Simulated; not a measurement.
# Timings for C4H2FN3: HF and r²SCAN

C4H2FN3 (SMILES N#Cn1ccnc1F) has 10 atoms, and is taken here as neutral and with spin multiplicity 1. A run at the r²SCAN-D4/def2-SVP level (122 basis functions) needed 4.2 s, on 2 threads of an Intel Xeon at 2.5 GHz (Skylake/Cascade Lake). Every run below took under ten seconds.

Neighbour distances: C–F 1.31 Å, C–N 1.14 to 1.39 Å, C–C 1.36 Å, C–H 1.07 Å. Single points, computed with an electronic-structure code. Hardware for each run: 2 threads of an Intel Xeon at 2.5 GHz (Skylake/Cascade Lake).

| Method | Basis | Energy (hartree) | HOMO–LUMO gap (eV) | Wall time | Notes |
| --- | --- | --- | --- | --- | --- |
| r²SCAN-D4 | def2-SVP (122 functions) | −417.14114 | 4.97 | 4.2 s | no search from other starts |
| HF | STO-3G (42 functions) | −409.97196 | – | 0.70 s |  |

No cost ratio is given, since the runs differ in settings.

The r²SCAN-D4/def2-SVP run was launched with `dft run input.yaml --threads 2 --pin off --max-ram 5220MiB --events-out events.jsonl --progress --plain --runs-dir runs`.

Times are wall-clock times, each measured once on a shared host, where other jobs can slow it. The program was a development build of December 2026, and later builds may differ in speed. Unless noted, its times include a search for a lower state from other starts. The results hold for the settings shown, and need not be converged.
